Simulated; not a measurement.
# What PBE and CCSD(T) cost for C2H3AlO

C2H3AlO has 7 atoms, and is taken here as neutral and with spin multiplicity 1. A run at the CCSD(T)/def2-TZVPP level (177 basis functions) needed 16 s, on 2 threads of an Intel Xeon 6975P-C (Granite Rapids).

Neighbour distances include: Al–C 1.88 Å, C–O 1.29 Å, C–C 1.22 Å, Al–H 1.58 Å. Single points, computed with an electronic-structure code. Settings: def2-TZVPP (177 functions). Hardware for each run: 2 threads of an Intel Xeon 6975P-C (Granite Rapids).
- PBE-D4: 1.1 s; energy −395.34196 hartree
- r²SCAN-D4: 2.1 s; energy −395.54501 hartree
- B3LYP-D4: 1.6 s; energy −395.69223 hartree
- PBE0-D4: 1.6 s; energy −395.36615 hartree, HOMO–LUMO gap 6.02 eV
- ωB97M-V: 4.3 s; energy −395.58713 hartree
- CCSD(T) (8 frozen orbitals): 16 s; energy −394.91981 hartree, correlation energy −0.65944 hartree

At the same numerical settings on the same kind of machine, r²SCAN-D4 took about 1.9 times as long as PBE-D4, ωB97M-V about 3.9 times and CCSD(T) about 15 times.

The CCSD(T) run was launched with `dft run in.yaml --threads 2 --pin off --events-out ev --progress --plain --max-ram 4352MiB`.

Times are wall-clock times, each measured once on a shared host, where other jobs can slow it. The program was a development build of December 2026, and later builds may differ in speed. Unless noted, its times include a search for a lower state from other starts. The results hold for the settings shown, and need not be converged.
